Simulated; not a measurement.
YBiO2F2: results and run times by method

The system is a crystal of composition YBiO2F2. A run at the HSE06 level (6 atoms, 4×4×4 k mesh) needed 49 s, on 4 threads of an Arm Neoverse V1. Every run below took under five minutes.

Cell: 6 atoms, space group P-4m2, edges of 3.885, 3.885 and 5.583 Å, angles of 90°, 14.05 Å³ per atom. Single points with forces and stress, computed with an electronic-structure code. Settings: no spin polarisation.

Method  Basis        k mesh  Gap (eV)  Pressure (GPa)  Largest force (eV/Å)  Wall time  Hardware                    Notes
PBE     PAW, 420 eV  4×4×4   2.23      3.6             0.081                 2.3 s      4 threads, Arm Neoverse N1
r²SCAN  PAW, 500 eV  6×6×6   2.59      0.0             0.000                 9.2 s      4 threads, Arm Neoverse V1  also bands on a path and fields on a grid
HF      PAW, 420 eV  4×4×4   9.81      2.5             0.278                 65 s       4 threads, Arm Neoverse V1  also bands on a path
HSE06   PAW, 420 eV  4×4×4   3.23      −0.5            0.061                 49 s       4 threads, Arm Neoverse V1  also bands on a path
PBE0    PAW, 420 eV  4×4×4   3.93      −0.5            0.058                 49 s       4 threads, Arm Neoverse V1  also bands on a path and fields on a grid

At the same numerical settings on the same kind of machine, HSE06 took about 0.75 times as long as HF. A ratio under one can come from fewer iterations or a quieter host. No ratio to HF is drawn for PBE0, since the runs differ in settings. From PBE to HSE06 the gap goes from 2.23 to 3.23 eV.

Starting cell: 6 atoms, space group P-4m2, edges of 3.919, 3.919 and 5.647 Å, angles of 90°, 14.46 Å³ per atom. Relaxations of cell and atoms, run with an electronic-structure code. Settings: a 6×6×4 k mesh; no spin polarisation. Hardware for each run: 4 threads of an Arm Neoverse V1.

Method  Basis        Relaxed volume (Å³/atom)  Gap (eV)  Wall time  Notes
LDA     PAW, 420 eV  13.44                     2.22      20 s
r²SCAN  PAW, 500 eV  14.05                     2.59      37 s       also fields on a grid

No ratio is drawn from the two times, since the runs differ in settings.

The HSE06 run was launched with:
    dft run input.yaml --threads 4 --pin off --max-ram 5529MiB --backend cpu --events-out ev --progress --plain --runs-dir out

Times are wall-clock times, each measured once on a shared host, where other jobs can slow it. The program was a development build of December 2026, and later builds may differ in speed. Gaps are read on the k mesh, which can miss the band edges. The results hold for the settings shown, and need not be converged.
